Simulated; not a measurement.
# What PBE and PBE0 cost for In4S4Cl4

In4S4Cl4 has 12 atoms, and is taken here as neutral and with spin multiplicity 3, which need not be its ground state. A run at the PBE0-D4/def2-TZVP level (496 basis functions) finished in 8.5 s, on one NVIDIA H100 GPU and 2 threads of an AMD EPYC 7R13 (Zen 3).

Neighbour distances: In–In 3.41 to 3.42 Å, In–Cl 2.33 Å, In–S 2.56 Å. Single points, computed with an electronic-structure code. Settings: def2-TZVP (496 functions); unrestricted; no search from other starts; density fitting; core potential. Each one ran with one NVIDIA H100 GPU and 2 threads of an AMD EPYC 7R13 (Zen 3).
- PBE-D4 (started from an earlier run): 8.0 s; energy −4193.29639 hartree
- r²SCAN-D4 (started from an earlier run): 13 s; energy −4194.75291 hartree
- PBE0-D4: 8.5 s; energy −4193.54011 hartree

No ratio to PBE-D4 is drawn for r²SCAN-D4 or PBE0-D4, because of different settings or a start from an earlier run.

The PBE0-D4 run was launched with `dft run in.yaml --threads 2 --pin off --events-out ev --progress --plain --max-ram 32768MiB --backend cuda --devices 0, --max-vram 18GiB`.

Each time is the wall time of a single run on a shared host, where other jobs can slow it. Other jobs may have used the GPU too. The program was a development build of December 2026, and later builds may differ in speed. Results belong to these settings; their convergence is not shown here.
